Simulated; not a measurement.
# AlNHOI at 2 levels of theory: results, times and hardware

AlNHOI (SMILES [I][AlH-]1[N]=[O+]1) has 5 atoms, and is taken here as neutral and with spin multiplicity 1. A run at the r²SCAN-D4/def2-SVP level (77 basis functions) needed 8.4 s, on 1 thread of an AMD EPYC (Zen 3). Every run below took under ten seconds.

Neighbour distances include: Al–I 2.51 Å, Al–O 1.84 Å, Al–N 1.87 Å, N–O 1.27 Å. Single points, run with an electronic-structure code. Hardware for each run: 1 thread of an AMD EPYC (Zen 3).
- r²SCAN-D4 (def2-SVP, 77 functions; no search from other starts; core potential): 8.4 s; energy −670.51876 hartree
- HF (STO-3G, 47 functions): 2.4 s; energy −7217.90281 hartree

No cost ratio is given, since the runs differ in settings. A busy host probably lengthened the runs of r²SCAN-D4/def2-SVP and HF/STO-3G.

The r²SCAN-D4/def2-SVP run was launched with `dft run input.yaml --threads 1 --pin off --max-ram 2610MiB --events-out events.jsonl --progress --plain --runs-dir runs`.

Times are wall-clock times, each measured once on a host shared with other jobs, which makes it rough. The program was a development build of December 2026, and later builds may differ in speed. Unless noted, its times include a search for a lower state from other starts. The results hold for the settings shown, and need not be converged.
